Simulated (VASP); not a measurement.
# Ca27O26Br at 2 levels of theory: results, times and hardware

The system is a supercell of composition Ca27O26Br with a charge of +1 per cell. A run at the r²SCAN level (54 atoms, 2×2×2 k mesh) needed 13 min in VASP, on one NVIDIA H100 GPU and 4 MPI ranks on an AMD EPYC 7R13 (Zen 3).

Cell: 54 atoms, edges of 10.210 Å, angles of 60°, 13.94 Å³ per atom. Single points with forces and stress, computed with VASP 6.6.1. Settings: a 2×2×2 k mesh; no spin polarisation.
- PBE (plane waves to 520 eV with PAW (Br, Ca_sv, O); also fields on a grid): 36 min with 1 MPI rank on an Intel Xeon (Emerald Rapids); largest force 0.033 eV/Å
- r²SCAN (plane waves to 580 eV with PAW (Br, Ca_sv, O); also field gradients): 13 min on one NVIDIA H100 GPU and 4 MPI ranks on an AMD EPYC 7R13 (Zen 3); largest force 0.039 eV/Å

No cost ratio is given, since the runs differ in hardware and settings. The time of r²SCAN includes a first step with PBE, which took 6.0 min. A busy host probably lengthened the run of r²SCAN.

Each step of the r²SCAN run was launched with `mpirun -np 4 vasp_std > vasp.out`.

Each time is the wall time of a single run on a shared host, where other jobs can slow it. Other jobs may have used the GPU too. Results belong to these settings; their convergence is not shown here.
